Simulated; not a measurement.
How long does B3LYP take for C7H16S?

C7H16S (SMILES CCCCCCCS) has 24 atoms, and is taken here as neutral and with spin multiplicity 3, which need not be its ground state. A run at the B3LYP-D4/def2-TZVP level (350 basis functions) finished in 28 s, on 4 threads of an Arm Neoverse V1.

Neighbour distances: C–S 1.83 Å, C–C 1.53 Å, S–H 1.34 Å, C–H 1.09 to 1.10 Å. Single point with forces, run with an electronic-structure code. Settings: def2-TZVP (350 functions); unrestricted. B3LYP-D4 took 28 s on 4 threads of an Arm Neoverse V1. Result: energy −674.56425 hartree, dipole 1.52 D.

Another geometry was used too. Neighbour distances: C–S 1.81 Å, C–C 1.52 Å, S–H 1.34 Å, C–H 1.09 to 1.10 Å. Single point, computed with an electronic-structure code. Settings: def2-mTZVPP (240 functions); unrestricted. B97M-V took 21 s on 4 threads of an AMD EPYC 7R13 (Zen 3). Result: energy −674.37107 hartree.

The B3LYP-D4/def2-TZVP run was launched with:
    dft run input.yaml --threads 4 --pin off --max-ram 11264MiB --backend cpu --events-out ev --progress --plain --runs-dir out

Times are wall-clock times, each measured once on a host shared with other jobs, which makes it rough. The program was a development build of December 2026, and later builds may differ in speed. Unless noted, its times include a search for a lower state from other starts. The results hold for the settings shown, and need not be converged.
